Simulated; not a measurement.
# The cost of calculations on Hf31GaHO64

The system is a supercell of composition Hf31GaHO64 with a charge of −1 per cell. A run at the HSE06 level (97 atoms, 1×1×1 k mesh) needed 77 s, on one NVIDIA H100 GPU and 4 threads of an AMD EPYC 7R13 (Zen 3), building on an earlier run. Every run below took under five minutes.

Cell: 97 atoms, edges of 10.589, 11.438 and 10.203 Å, angles of 90°, 90° and 62.4°, 11.29 Å³ per atom. Single points with forces, run with an electronic-structure code. Settings: spin-polarised; total moment held. Each run used one NVIDIA H100 GPU and 4 threads of an AMD EPYC 7R13 (Zen 3).
- PBE (plane waves to 420 eV with PAW (an earlier set); 2×2×2 shifted mesh; started from an earlier run; also populations, field gradients and analysis of states): 38 s; gap 0.48 eV, largest force 0.045 eV/Å, net moment 1.00 μB
- r²SCAN (plane waves to 500 eV with PAW (an earlier set); 1×1×1 mesh): 8.4 s; gap 0.92 eV, largest force 0.489 eV/Å, net moment 1.00 μB
- HSE06 (plane waves to 420 eV with PAW (an earlier set); 1×1×1 mesh; started from an earlier run; also populations, field gradients and analysis of states): 77 s; gap 1.54 eV, largest force 0.645 eV/Å, net moment 1.00 μB

No ratio to PBE is drawn for r²SCAN or HSE06, since the runs differ in settings.

Each time is the wall time of a single run on a shared host, where other jobs can slow it. Other jobs may have used the GPU too. The program was a development build of December 2026, and later builds may differ in speed. With spin, its times can include a search for a lower state. Gaps lie between the cell's highest filled and lowest empty level on the k mesh. Results belong to these settings; their convergence is not shown here.
